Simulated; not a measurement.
# Si32C31Se: results and run times by method

The system is a supercell of composition Si32C31Se with a charge of +1 per cell. A run at the HSE06 level (64 atoms, 1×1×1 shifted k mesh) needed 3.7 min, on 7 threads of an Arm Neoverse V2.

Cell: 64 atoms, edges of 8.714 Å, angles of 90°, 10.34 Å³ per atom. Single point with forces, populations and analysis of states, run with an electronic-structure code. Settings: plane waves to 420 eV with PAW; a 1×1×1 shifted k mesh; spin-polarised; symmetry off. HSE06 took 3.7 min on 7 threads of an Arm Neoverse V2. Result: largest force 0.130 eV/Å.

At one k point in this cell, the results of HSE06 may be off.

Starting cell: 64 atoms, edges of 8.714 Å, angles of 90°, 10.34 Å³ per atom. Its atoms' positions may differ from those above. Relaxation of the atoms, computed with an electronic-structure code. Further output: populations. Settings: plane waves to 420 eV with PAW; a 1×1×1 shifted k mesh; spin-polarised; symmetry off. PBEsol took 38 s on 7 threads of an Arm Neoverse V2. Result: gap 0.19 eV, net moment 1.00 μB.

The HSE06 run was launched with `dft run in.yaml --threads 7 --pin off --max-ram 13300MiB --runs-dir r --events-out ev --progress --plain`.

Each time is the wall time of a single run on a shared host, where other jobs can slow it. The program was a development build of December 2026, and later builds may differ in speed. With spin, its times can include a search for a lower state. Gaps lie between the cell's highest filled and lowest empty level on the k mesh. The 1×1×1 mesh is coarse, and a denser one would cost more. The results hold for the settings shown, and need not be converged.
